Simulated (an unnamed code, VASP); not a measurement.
# Au2SiO3: PBEsol and r²SCAN

The system is a crystal of composition Au2SiO3. A relaxation of cell and atoms at the r²SCAN+rVV10 level (6 atoms, 6×6×4 k mesh) needed 51 min in VASP, with 1 MPI rank on an AMD EPYC (Zen 5).

Starting cell: 6 atoms, space group Cmmm, edges of 4.141, 4.141 and 5.406 Å, angles of 90°, 90° and 88.8°, 15.45 Å³ per atom. Relaxation of cell and atoms, computed with VASP 6.6.1. Settings: plane waves to 600 eV with PAW (Au, O, Si); a 6×6×4 k mesh; no spin polarisation. r²SCAN+rVV10 took 51 min with 1 MPI rank on an AMD EPYC (Zen 5). Result: relaxed volume 15.77 Å³/atom, no gap.

The time of r²SCAN+rVV10 includes a first step with PBE, which took 73 s.

Starting cell: 6 atoms, space group P1, edges of 4.146, 4.110 and 5.354 Å, angles of 90.3°, 90.5° and 89.5°, 15.20 Å³ per atom. Relaxation of cell and atoms, run with the unnamed code. Settings: plane waves to 420 eV with PAW; a 4×4×4 k mesh; no spin polarisation; PBEsol. Result: relaxed volume 16.88 Å³/atom, gap 1.45 eV.

Each step of the r²SCAN+rVV10 run was launched with `mpirun -np 1 vasp_std > vasp.out`.

Times are wall-clock times, each measured once on a host shared with other jobs, which makes it rough. Gaps are read on the k mesh, which can miss the band edges. Results belong to these settings; their convergence is not shown here.
